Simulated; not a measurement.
# Pt2H2 at 10 levels of theory: results, times and hardware

Pt2H2 has 4 atoms, and is taken here as neutral and with spin multiplicity 3, which need not be its ground state. A run at the CCSD(T)/def2-TZVPP level (140 basis functions) finished in 3.0 min, on 4 threads of an Arm Neoverse V2, building on an earlier run. Every run below took under five minutes.

Neighbour distances: Pt–Pt 2.42 Å, Pt–H 1.53 Å. Single points, computed with an electronic-structure code. Settings: unrestricted; core potential; started from an earlier run. Hardware for each run: 4 threads of an Arm Neoverse V2.

| Method | Basis | Energy (hartree) | Correlation energy (hartree) | Wall time | Notes |
| --- | --- | --- | --- | --- | --- |
| BLYP-D4 | def2-TZVP (92 functions) | −239.85042 | – | 1.4 s | no search from other starts |
| PBE-D4 | def2-TZVP (92 functions) | −239.96045 | – | 1.2 s | no search from other starts |
| B97M-V | def2-TZVP (92 functions) | −239.81975 | – | 5.5 s | no search from other starts |
| r²SCAN-D4 | def2-TZVP (92 functions) | −239.97139 | – | 2.9 s | no search from other starts |
| BHLYP-D4 | def2-TZVP (92 functions) | −239.54129 | – | 2.8 s | no search from other starts |
| CAM-B3LYP-D4 | def2-TZVP (92 functions) | −239.73825 | – | 3.7 s | no search from other starts |
| PBE0-D4 | def2-TZVP (92 functions) | −239.83437 | – | 3.3 s |  |
| MP2 | def2-TZVP (92 functions) | −238.83399 | −0.89007 | 0.95 s | no frozen orbitals; no search from other starts |
| RPA@PBE | def2-TZVP (92 functions) | −239.09054 | −1.21385 | 2.0 s | no frozen orbitals; no search from other starts |
| CCSD(T) | def2-TZVPP (140 functions) | −239.17136 | −1.22143 | 3.0 min | no frozen orbitals; no search from other starts |

No ratio to PBE-D4/def2-TZVP is drawn for the higher levels, because of different settings or a start from an earlier run. The T1 diagnostic reaches 0.051, so coupled cluster is less dependable here than usual.

The CCSD(T)/def2-TZVPP run was launched with `dft run in.yaml --threads 4 --pin off --events-out ev --progress --plain --max-ram 3916MiB`.

Times are wall-clock times, each measured once on a host shared with other jobs, which makes it rough. The program was a development build of December 2026, and later builds may differ in speed. Unless noted, its times include a search for a lower state from other starts. Results belong to these settings; their convergence is not shown here.
